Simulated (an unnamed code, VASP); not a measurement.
# How long does r²SCAN take for TaPbO3?

The system is a crystal of composition TaPbO3. A run at the r²SCAN level (5 atoms, 9×9×9 k mesh) took 3.1 min in VASP, with 1 MPI rank on an AMD EPYC 7R13 (Zen 3).

Starting cell: 5 atoms, space group Pm-3m, edges of 4.190 Å, angles of 90°, 14.71 Å³ per atom. Relaxation of cell and atoms, computed with the unnamed code. Settings: plane waves to 420 eV with PAW; a 3×3×3 k mesh; no spin polarisation; PBE. Result: relaxed volume 15.15 Å³/atom, no gap.

Another cell: 5 atoms, space group Pm-3m, edges of 3.987 Å, angles of 90°, 12.67 Å³ per atom. Single point, run with VASP 6.6.1. Settings: plane waves to 520 eV with PAW (O, Pb_d, Ta_pv); a 9×9×9 k mesh; no spin polarisation. r²SCAN took 3.1 min with 1 MPI rank on an AMD EPYC 7R13 (Zen 3). Result: no gap, pressure 12.4 GPa.

The time of r²SCAN includes a first step with PBE, which took 31 s. A busy host probably lengthened the run of r²SCAN.

Each step of the r²SCAN run was launched with `mpirun -np 1 vasp_std > vasp.out`.

Times are wall-clock times, each measured once on a host shared with other jobs, which makes it rough. The 3×3×3 mesh is coarse, and a denser one would cost more. The results hold for the settings shown, and need not be converged.
